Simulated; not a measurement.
# What PBE and CCSD(T) cost for CH4NSi

CH4NSi has 7 atoms, and is taken here as neutral and with spin multiplicity 2. A run at the CCSD(T)/def2-TZVPP level (160 basis functions) needed 63 s, on 2 threads of an Arm Neoverse V2. Every run below took under five minutes.

Neighbour distances: Si–N 1.96 Å, Si–C 1.75 Å, Si–H 1.50 Å, N–H 1.02 Å. Single points, computed with an electronic-structure code. Settings: def2-TZVPP (160 functions); unrestricted. Hardware for each run: 2 threads of an Arm Neoverse V2.

| Method | Energy (hartree) | Correlation energy (hartree) | Wall time | Notes |
| --- | --- | --- | --- | --- |
| PBE-D4 | −384.33937 | – | 3.7 s |  |
| r²SCAN-D4 | −384.52136 | – | 9.0 s |  |
| B3LYP-D4 | −384.63286 | – | 3.9 s |  |
| PBE0-D4 | −384.36590 | – | 5.0 s |  |
| ωB97M-V | −384.53186 | – | 16 s |  |
| CCSD(T) | −383.95961 | −0.51859 | 63 s | 7 frozen orbitals |

No ratio to PBE-D4 is drawn for the higher levels, because of different settings or searches for a lower state. ⟨S²⟩ of the unrestricted determinant reaches 1.38, against 0.75 for a pure spin state. The T1 diagnostic reaches 0.061, so coupled cluster is less dependable here than usual.

The CCSD(T) run was launched with `dft run in.yaml --threads 2 --pin off --events-out ev --progress --plain --max-ram 4352MiB`.

Each time is the wall time of a single run on a host shared with other jobs, which makes it rough. The times of the program are those of a development build of December 2026. Unless noted, its times include a search for a lower state from other starts. Results belong to these settings; their convergence is not shown here.
